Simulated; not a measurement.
How long does CCSD(T) take for GaAlGeH?

GaAlGeH has 4 atoms, and is taken here as neutral and with spin multiplicity 6, which need not be its ground state. A run at the CCSD(T)/cc-pVDZ level (77 basis functions) needed 1.8 min, on 1 thread of an Intel Xeon at 2.6 GHz.

Neighbour distances: Ga–Ge 2.50 Å, Al–Ge 2.57 Å, Ga–Al 2.64 Å, Ga–H 1.58 Å. Single points, run with an electronic-structure code. Hardware for each run: 1 thread of an Intel Xeon at 2.6 GHz.

Method            Basis                   Energy (hartree)  Correlation energy (hartree)  Wall time  Notes
PBE               cc-pVDZ (77 functions)  −4243.92177       –                             16 s       unrestricted
r²SCAN            cc-pVDZ (77 functions)  −4244.61200       –                             40 s       unrestricted
HF                cc-pVDZ (77 functions)  −4240.92862       –                             12 s       unrestricted
B3LYP             cc-pVDZ (77 functions)  −4244.76441       –                             16 s       unrestricted
PBE0              cc-pVDZ (77 functions)  −4244.03552       –                             19 s       unrestricted
ωB97M-V           cc-pVDZ (77 functions)  −4244.41323       –                             35 s       unrestricted
B2PLYP            cc-pVDZ (77 functions)  −4243.69377       –                             22 s       33 frozen orbitals; unrestricted
MP2               6-31G (73 functions)    −4240.36675       −0.07272                      9.0 s      33 frozen orbitals; unrestricted
RPA@PBE           cc-pVDZ (77 functions)  −4241.19631       −0.31984                      23 s       33 frozen orbitals; unrestricted
SC-NEVPT2(11,11)  cc-pVDZ (77 functions)  −4241.07261       –                             35 s       frozen core; restricted open-shell
CCSD(T)           cc-pVDZ (77 functions)  −4241.11270       −0.18408                      1.8 min    33 frozen orbitals; unrestricted

No ratio to PBE/cc-pVDZ is drawn for the higher levels, because of different settings or searches for a lower state. The T1 diagnostic reaches 0.070, so coupled cluster is less dependable here than usual.

The CCSD(T)/cc-pVDZ run was launched with:
    dft run in.yaml --threads 1 --pin off --events-out ev --progress --plain --max-ram 2393MiB

Each time is the wall time of a single run on a shared host, where other jobs can slow it. The program was a development build of December 2026, and later builds may differ in speed. Unless noted, its times include a search for a lower state from other starts. Results belong to these settings; their convergence is not shown here.
